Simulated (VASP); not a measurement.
# KPt: results and run times by method

The system is a crystal of composition KPt. A relaxation of cell and atoms at the r²SCAN level (2 atoms, 9×9×4 k mesh) finished in 2.3 min in VASP, with 1 MPI rank on an Intel Xeon 6975P-C (Granite Rapids).

Starting cell: 2 atoms, space group P-6m2, edges of 3.001, 3.001 and 5.346 Å, angles of 90°, 90° and 120°, 20.84 Å³ per atom. Relaxations of cell and atoms, computed with VASP 6.6.1. Settings: no spin polarisation.

| Method | Basis | k mesh | Relaxed volume (Å³/atom) | Gap (eV) | Wall time | Hardware |
| --- | --- | --- | --- | --- | --- | --- |
| PBE | PAW (K_sv, Pt), 500 eV | 10×10×5 | 21.02 | none | 37 s | 1 MPI rank, Intel Xeon |
| PBEsol | PAW (K_sv, Pt), 500 eV | 10×10×5 | 19.58 | none | 32 s | 1 MPI rank, Intel Xeon |
| r²SCAN | PAW (K_sv, Pt), 600 eV | 9×9×4 | 20.16 | none | 2.3 min | 1 MPI rank, Intel Xeon 6975P-C (Granite Rapids) |

No ratio to PBE is drawn for r²SCAN, since the runs differ in hardware and settings. The time of r²SCAN includes a first step with PBE, which took 6.5 s.

Each step of the r²SCAN run was launched with `mpirun -np 1 vasp_std > vasp.out`.

Each time is the wall time of a single run on a shared host, where other jobs can slow it. The results hold for the settings shown, and need not be converged.
